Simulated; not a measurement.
What PBE and r²SCAN cost for Sn3GeSe4

The system is a crystal of composition Sn3GeSe4. A relaxation of cell and atoms at the r²SCAN+rVV10 level (8 atoms, 6×4×2 k mesh) took 4.0 min, on 4 threads of an Intel Xeon Platinum 8259CL (Cascade Lake).

Starting cell: 8 atoms, space group Pm, edges of 4.083, 4.651 and 11.542 Å, angles of 90°, 27.40 Å³ per atom. Relaxations of cell and atoms, computed with an electronic-structure code. Settings: a 6×4×2 k mesh; no spin polarisation. Hardware for each run: 4 threads of an Intel Xeon Platinum 8259CL (Cascade Lake).

Method         Basis        Relaxed volume (Å³/atom)  Gap (eV)  Wall time
PBE            PAW, 420 eV  27.57                     0.82      60 s
PBEsol-D3(BJ)  PAW, 420 eV  23.70                     0.23      63 s
r²SCAN+rVV10   PAW, 500 eV  26.37                     0.89      4.0 min

No ratio to PBE is drawn for r²SCAN+rVV10, since the runs differ in settings.

The r²SCAN+rVV10 run was launched with:
    dft run input.yaml --threads 4 --pin off --max-ram 10240MiB --backend cpu --events-out ev --progress --plain --runs-dir out

Times are wall-clock times, each measured once on a shared host, where other jobs can slow it. The times of the program are those of a development build of December 2026. Gaps are read on the k mesh, which can miss the band edges. The results hold for the settings shown, and need not be converged.
